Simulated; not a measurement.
# C2B3: results and run times by method

C2B3 has 5 atoms, and is taken here as neutral and with spin multiplicity 2. A run at the CCSD(T)/def2-TZVPP level (155 basis functions) took 41 s, on 4 threads of an Arm Neoverse V2, building on an earlier run.

Neighbour distances: B–C 1.38 to 1.41 Å. Single points, run with an electronic-structure code. Settings: unrestricted; no search from other starts; started from an earlier run. Hardware for each run: 4 threads of an Arm Neoverse V2.

| Method | Basis | Energy (hartree) | Correlation energy (hartree) | Dipole (D) | Wall time | Notes |
| --- | --- | --- | --- | --- | --- | --- |
| PBE-D4 | def2-TZVP (155 functions) | −150.26294 | – | 0.13 | 23 s | also forces |
| r²SCAN-D4 | def2-TZVP (155 functions) | −150.39157 | – | – | 11 s |  |
| HSE06-D4 | def2-TZVP (155 functions) | −150.26084 | – | – | 6.5 s |  |
| LC-ωPBE | def2-TZVP (155 functions) | −150.29760 | – | – | 6.5 s |  |
| PBE0-D4 | def2-TZVP (155 functions) | −150.26951 | – | – | 7.0 s |  |
| CCSD(T) | def2-TZVPP (155 functions) | −150.07899 | −0.52683 | – | 41 s | 5 frozen orbitals |

No ratio to PBE-D4/def2-TZVP is drawn for the higher levels, since the runs differ in settings. ⟨S²⟩ of the unrestricted determinant reaches 2.31, against 0.75 for a pure spin state. The T1 diagnostic reaches 0.059, so coupled cluster is less dependable here than usual.

The CCSD(T)/def2-TZVPP run was launched with `dft run in.yaml --threads 4 --pin off --events-out ev --progress --plain --max-ram 3916MiB`.

Times are wall-clock times, each measured once on a host shared with other jobs, which makes it rough. The times of the program are those of a development build of December 2026. The results hold for the settings shown, and need not be converged.
